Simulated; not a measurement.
# What r²SCAN and CCSD(T) cost for C5H6O3

C5H6O3 (SMILES C=C(C(C)=O)C(=O)O) has 14 atoms, and is taken here as neutral and with spin multiplicity 1. A run at the CCSD(T)/def2-SVP level (142 basis functions) took 36 s, on 4 threads of an Arm Neoverse V1. Every run below took under a minute.

Neighbour distances: C–O 1.21 to 1.35 Å, C–C 1.34 to 1.52 Å, O–H 0.97 Å, C–H 1.09 to 1.10 Å. Single points, computed with an electronic-structure code. Each run used 4 threads of an Arm Neoverse V1.
- MP2 (def2-TZVPP, 332 functions; 8 frozen orbitals): 9.6 s; energy −419.07758 hartree, correlation energy −1.48649 hartree
- CCSD(T) (def2-SVP, 142 functions; 8 frozen orbitals): 36 s; energy −418.39084 hartree, correlation energy −1.28681 hartree

No cost ratio is given, since the runs differ in settings.

Another geometry was used too. Neighbour distances: C–O 1.20 to 1.34 Å, C–C 1.33 to 1.50 Å, O–H 0.97 Å, C–H 1.08 to 1.09 Å. Single point, computed with an electronic-structure code. Settings: def2-SVP (142 functions); no search from other starts. r²SCAN-D4 took 1.9 s on 4 threads of an Arm Neoverse V1. Result: energy −419.26991 hartree.

The CCSD(T)/def2-SVP run was launched with `dft run input.yaml --threads 4 --pin off --max-ram 7830MiB --events-out events.jsonl --progress --plain --runs-dir runs`.

Times are wall-clock times, each measured once on a shared host, where other jobs can slow it. The program was a development build of December 2026, and later builds may differ in speed. Unless noted, its times include a search for a lower state from other starts. The results hold for the settings shown, and need not be converged.
